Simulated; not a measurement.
Zr2P: results and run times by method

The system is a crystal of composition Zr2P. A relaxation of cell and atoms at the r²SCAN level (3 atoms, 12×12×12 k mesh) took 71 s, on 1 thread of an Arm Neoverse V1. Every run below took under five minutes.

Starting cell: 3 atoms, space group Fm-3m, edges of 4.376 Å, angles of 60°, 19.76 Å³ per atom. Relaxation of cell and atoms, computed with an electronic-structure code. Settings: plane waves to 500 eV with PAW; a 12×12×12 k mesh; no spin polarisation. r²SCAN took 71 s on 1 thread of an Arm Neoverse V1. Result: relaxed volume 20.25 Å³/atom, no gap.

Starting cell: 3 atoms, space group Fm-3m, edges of 4.365 Å, angles of 60°, 19.60 Å³ per atom. Relaxation of cell and atoms, computed with an electronic-structure code. Settings: plane waves to 420 eV with PAW; a 12×12×12 k mesh; no spin polarisation. PBEsol took 20 s on 1 thread of an Arm Neoverse V1. Result: relaxed volume 19.64 Å³/atom, no gap.

The r²SCAN run was launched with:
    dft run input.yaml --threads 1 --pin off --max-ram 2560MiB --backend cpu --events-out ev --progress --plain --runs-dir out

Each time is the wall time of a single run on a host shared with other jobs, which makes it rough. The times of the program are those of a development build of December 2026. The results hold for the settings shown, and need not be converged.
